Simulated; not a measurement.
How long does PBE0 take for CH3NO3Ru?

CH3NO3Ru has 9 atoms, and is taken here with a charge of −1 and with spin multiplicity 2. A run at the PBE0-D4/def2-TZVPD level (261 basis functions) finished in 64 s, on 4 threads of an Arm Neoverse V2. Every run below took under five minutes.

Neighbour distances: Ru–O 1.70 Å, Ru–N 1.70 Å, C–N 1.40 Å, C–H 1.11 Å. Single points, run with an electronic-structure code. Settings: def2-TZVPD (261 functions); unrestricted; no search from other starts; core potential. Each one ran with 4 threads of an Arm Neoverse V2.

Method      Energy (hartree)  Wall time  Notes
PBE-D4      −415.13144        15 s       started from an earlier run
PBE0-D4     −415.00812        64 s
r²SCAN0-D4  −415.12619        45 s       started from an earlier run

No ratio to PBE-D4 is drawn for PBE0-D4 or r²SCAN0-D4, because of different settings or a start from an earlier run. The highest filled level lies above zero in at least one run, where the extra charge is then held only by the finite basis.

The PBE0-D4 run was launched with:
    dft run in.yaml --threads 4 --pin off --events-out ev --progress --plain --max-ram 4787MiB

Times are wall-clock times, each measured once on a shared host, where other jobs can slow it. The program was a development build of December 2026, and later builds may differ in speed. The results hold for the settings shown, and need not be converged.
